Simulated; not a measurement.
# TiIn32O48 at 3 levels of theory: results, times and hardware

The system is a supercell of composition TiIn32O48 with a charge of +2 per cell. A run at the HSE06 level (81 atoms, 1×1×1 k mesh) finished in 21 s, on one NVIDIA H100 GPU and 4 threads of an AMD EPYC 7R13 (Zen 3), building on an earlier run. Every run below took under a minute.

Cell: 81 atoms, edges of 10.289 Å, angles of 90°, 13.45 Å³ per atom. Single points with forces, computed with an electronic-structure code. Settings: a 1×1×1 k mesh; no spin polarisation. Each run used one NVIDIA H100 GPU and 4 threads of an AMD EPYC 7R13 (Zen 3).
- PBE (plane waves to 420 eV with PAW (an earlier set); started from an earlier run): 6.0 s; gap 1.99 eV, largest force 0.027 eV/Å
- r²SCAN (plane waves to 500 eV with PAW (an earlier set)): 4.0 s; gap 1.81 eV, largest force 0.171 eV/Å
- HSE06 (plane waves to 420 eV with PAW (an earlier set); started from an earlier run; also populations and analysis of states): 21 s; gap 2.22 eV, largest force 0.510 eV/Å

No ratio to PBE is drawn for r²SCAN or HSE06, since the runs differ in settings. From PBE to HSE06 the gap goes from 1.99 to 2.22 eV. At one k point in this cell, the results of HSE06 may be off.

Times are wall-clock times, each measured once on a shared host, where other jobs can slow it. Other jobs may have used the GPU too. The program was a development build of December 2026, and later builds may differ in speed. Gaps lie between the cell's highest filled and lowest empty level on the k mesh. The results hold for the settings shown, and need not be converged.
